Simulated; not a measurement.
What LDA and CCSD(T) cost for C3H6BCl

C3H6BCl (SMILES C=CB(C)Cl) has 11 atoms, and is taken here as neutral and with spin multiplicity 1. A run at the CCSD(T)/def2-TZVPP level (250 basis functions) needed 1.8 min, on 4 threads of an Arm Neoverse V2. Every run below took under five minutes.

Neighbour distances: B–Cl 1.77 Å, C–C 1.33 Å, B–C 1.55 to 1.56 Å, C–H 1.09 to 1.10 Å. Single points, computed with an electronic-structure code. Each one ran with 4 threads of an Arm Neoverse V2.

Method      Basis                       Energy (hartree)  Correlation energy (hartree)  HOMO–LUMO gap (eV)  Dipole (D)  Wall time  Notes
LDA         def2-TZVPP (250 functions)  −600.18582        –                             4.12                –           1.1 s
revPBE-D4   def2-TZVPP (250 functions)  −602.97601        –                             4.27                –           1.6 s
B97M-V      def2-TZVPP (250 functions)  −602.97901        –                             4.86                –           8.0 s
r²SCAN-D4   def2-TZVPP (250 functions)  −602.95813        –                             4.74                1.54        3.9 s      also forces
HSE06-D4    def2-TZVPP (250 functions)  −602.73219        –                             5.62                –           2.5 s
PBE0-D4     def2-TZVPP (250 functions)  −602.74960        –                             6.41                –           2.3 s
r²SCANh-D4  def2-TZVPP (250 functions)  −602.95212        –                             5.55                –           4.1 s
PBE-QIDH    def2-TZVPP (250 functions)  −602.63749        –                             –                   –           4.7 s      9 frozen orbitals
MP2         def2-QZVPP (478 functions)  −602.24483        −0.84108                      –                   –           28 s       9 frozen orbitals
RPA@PBE     def2-TZVPP (250 functions)  −602.65496        −1.31862                      –                   –           4.8 s      9 frozen orbitals
CCSD(T)     def2-TZVPP (250 functions)  −602.25754        −0.87268                      –                   –           1.8 min    9 frozen orbitals

At the same numerical settings on the same kind of machine, PBE-QIDH/def2-TZVPP took about 4.5 times as long as LDA/def2-TZVPP, RPA@PBE/def2-TZVPP about 4.6 times and CCSD(T)/def2-TZVPP about 100 times. No ratio to LDA/def2-TZVPP is drawn for r²SCAN-D4/def2-TZVPP or MP2/def2-QZVPP, since the runs differ in settings.

The CCSD(T)/def2-TZVPP run was launched with:
    dft run in.yaml --threads 4 --pin off --events-out ev --progress --plain --max-ram 10444MiB

Each time is the wall time of a single run on a host shared with other jobs, which makes it rough. The times of the program are those of a development build of December 2026. Unless noted, its times include a search for a lower state from other starts. The results hold for the settings shown, and need not be converged.
